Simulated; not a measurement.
# What PBE and PBE0 cost for Nb2S2

Nb2S2 has 4 atoms, and is taken here with a charge of +1 and with spin multiplicity 2. A run at the PBE0-D4/def2-TZVP level (154 basis functions) took 11 s, on 4 threads of an Intel Xeon 6975P-C (Granite Rapids), building on an earlier run. Every run below took under a minute.

Neighbour distances: Nb–Nb 2.56 Å, Nb–S 2.11 Å. Single points, run with an electronic-structure code. Settings: def2-TZVP (154 functions); unrestricted; no search from other starts; core potential; started from an earlier run. Hardware for each run: 4 threads of an Intel Xeon 6975P-C (Granite Rapids).

| Method | Energy (hartree) | Wall time | Notes |
| --- | --- | --- | --- |
| PBE-D4 | −909.83175 | 2.8 s | also forces |
| B97M-V | −909.89432 | 23 s |  |
| r²SCAN-D4 | −910.09967 | 15 s |  |
| HF | −907.56115 | 9.0 s |  |
| PBE0-D4 | −909.78289 | 11 s |  |

No ratio to PBE-D4 is drawn for B97M-V, r²SCAN-D4 or PBE0-D4, since the runs differ in settings. ⟨S²⟩ of the unrestricted determinant reaches 3.47, against 0.75 for a pure spin state.

The PBE0-D4 run was launched with `dft run in.yaml --threads 4 --pin off --events-out ev --progress --plain --max-ram 3916MiB`.

Each time is the wall time of a single run on a host shared with other jobs, which makes it rough. The times of the program are those of a development build of December 2026. Results belong to these settings; their convergence is not shown here.
